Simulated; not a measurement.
# GeP: results and run times by method

GeP has 2 atoms, and is taken here as neutral and with spin multiplicity 2. A run at the CCSDT(Q)/cc-pVTZ level (77 basis functions) took 2.1 min, on 1 thread of an AMD EPYC 7R43 (Zen 3).

Neighbour distances: Ge–P 2.43 Å. Single points, run with an electronic-structure code.

| Method | Basis | Energy (hartree) | Correlation energy (hartree) | Dipole (D) | Wall time | Hardware | Notes |
| --- | --- | --- | --- | --- | --- | --- | --- |
| LDA | cc-pVTZ (77 functions) | −2413.91467 | – | – | 6.0 s | 1 thread, AMD EPYC 7R43 (Zen 3) | unrestricted |
| PBE | cc-pVTZ (77 functions) | −2417.86738 | – | – | 11 s | 1 thread, AMD EPYC 7R43 (Zen 3) | unrestricted |
| r²SCAN | cc-pVTZ (77 functions) | −2418.29256 | – | 1.76 | 26 s | 1 thread, AMD EPYC 7R43 (Zen 3) | unrestricted; also forces |
| HF | cc-pVTZ (77 functions) | −2416.11531 | – | – | 8.5 s | 1 thread, AMD EPYC 7R43 (Zen 3) | unrestricted |
| B3LYP | cc-pVTZ (77 functions) | −2418.39943 | – | – | 7.5 s | 1 thread, AMD EPYC 7R43 (Zen 3) | unrestricted |
| BHLYP | cc-pVTZ (77 functions) | −2418.31017 | – | – | 10 s | 1 thread, AMD EPYC 7R43 (Zen 3) | unrestricted |
| PBE0 | cc-pVTZ (77 functions) | −2417.93767 | – | 1.87 | 7.5 s | 1 thread, AMD EPYC 7R43 (Zen 3) | unrestricted; also forces |
| B2PLYP | cc-pVTZ (77 functions) | −2417.79583 | – | – | 12 s | 1 thread, AMD EPYC 7R43 (Zen 3) | 19 frozen orbitals; unrestricted |
| MP2 | def2-SVPD (62 functions) | −2415.96562 | −0.27126 | – | 6.5 s | 1 thread, Arm Neoverse V2 | 14 frozen orbitals; unrestricted |
| RPA@PBE | cc-pVTZ (77 functions) | −2416.45195 | −0.39654 | – | 17 s | 1 thread, AMD EPYC 7R43 (Zen 3) | 19 frozen orbitals; unrestricted |
| SC-NEVPT2(5,8) | 6-31G (42 functions) | −2415.77411 | – | – | 11 s | 1 thread, AMD EPYC 7R43 (Zen 3) | frozen core; restricted open-shell |
| CCSD | cc-pVTZ (77 functions) | −2416.32719 | −0.21187 | – | 51 s | 1 thread, AMD EPYC 7R43 (Zen 3) | 19 frozen orbitals; unrestricted |
| CCSD(T) | cc-pVDZ (45 functions) | −2416.24980 | −0.21504 | – | 6.5 s | 1 thread, AMD EPYC 7R43 (Zen 3) | no frozen orbitals; unrestricted; no search from other starts |
| CCSDT(Q) | cc-pVTZ (77 functions) | −2416.34836 | −0.26283 | – | 2.1 min | 1 thread, AMD EPYC 7R43 (Zen 3) | 19 frozen orbitals; restricted open-shell |

No ratio to PBE/cc-pVTZ is drawn for the higher levels, because of different hardware or settings or searches for a lower state. ⟨S²⟩ of the unrestricted determinant reaches 1.55, against 0.75 for a pure spin state. The T1 diagnostic reaches 0.089, so coupled cluster is less dependable here than usual.

Another geometry was used too. Neighbour distances: Ge–P 2.06 Å. Single points, computed with an electronic-structure code. Settings: unrestricted.

| Method | Basis | Energy (hartree) | Correlation energy (hartree) | Dipole (D) | Wall time | Hardware | Notes |
| --- | --- | --- | --- | --- | --- | --- | --- |
| PBE | aug-cc-pVDZ (63 functions) | −2417.80052 | – | – | 10 s | 1 thread, AMD EPYC 7R13 (Zen 3) |  |
| r²SCAN | aug-cc-pVTZ (109 functions) | −2418.30891 | – | 1.14 | 22 s | 1 × NVIDIA H100 + 2 threads, AMD EPYC 7R13 (Zen 3) | also forces |
| PBE0 | aug-cc-pVTZ (109 functions) | −2417.95520 | – | 1.05 | 16 s | 1 × NVIDIA H100 + 2 threads, AMD EPYC 7R13 (Zen 3) | also forces |
| B2PLYP | aug-cc-pVTZ (109 functions) | −2417.81634 | – | – | 24 s | 1 × NVIDIA H100 + 2 threads, AMD EPYC 7R13 (Zen 3) | 19 frozen orbitals |
| RPA@PBE | aug-cc-pVTZ (109 functions) | −2416.46708 | −0.39400 | – | 30 s | 1 × NVIDIA H100 + 2 threads, AMD EPYC 7R13 (Zen 3) | 19 frozen orbitals |

No ratio to PBE/aug-cc-pVDZ is drawn for the higher levels, since the runs differ in hardware and settings.

The CCSDT(Q)/cc-pVTZ run was launched with `dft run in.yaml --threads 1 --pin off --events-out ev --progress --plain --max-ram 2393MiB`.

Times are wall-clock times, each measured once on a host shared with other jobs, which makes it rough. Other jobs may have used the GPU too. The times of the program are those of a development build of December 2026. Unless noted, its times include a search for a lower state from other starts. Results belong to these settings; their convergence is not shown here.
